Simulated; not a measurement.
# Timings for C3H3BBe: HF and r²SCAN

C3H3BBe has 8 atoms, and is taken here as neutral and with spin multiplicity 1. A run at the r²SCAN-D4/def2-SVP level (80 basis functions) took 2.0 s, on 2 threads of an Intel Xeon at 2.5 GHz (Skylake/Cascade Lake). Every run below took under ten seconds.

Neighbour distances include: C–C 1.40 to 1.77 Å, B–C 1.50 Å, Be–C 1.71 to 1.73 Å, C–H 1.08 Å. Single points, computed with an electronic-structure code. Each one ran with 2 threads of an Intel Xeon at 2.5 GHz (Skylake/Cascade Lake).

| Method | Basis | Energy (hartree) | HOMO–LUMO gap (eV) | Wall time | Notes |
| --- | --- | --- | --- | --- | --- |
| r²SCAN-D4 | def2-SVP (80 functions) | −155.33471 | 4.28 | 2.0 s | no search from other starts |
| HF | STO-3G (28 functions) | −152.58809 | – | 0.31 s |  |

No ratio is drawn from the two times, since the runs differ in settings.

The r²SCAN-D4/def2-SVP run was launched with `dft run input.yaml --threads 2 --pin off --max-ram 4350MiB --events-out events.jsonl --progress --plain --runs-dir runs`.

Times are wall-clock times, each measured once on a shared host, where other jobs can slow it. The times of the program are those of a development build of December 2026. Unless noted, its times include a search for a lower state from other starts. The results hold for the settings shown, and need not be converged.
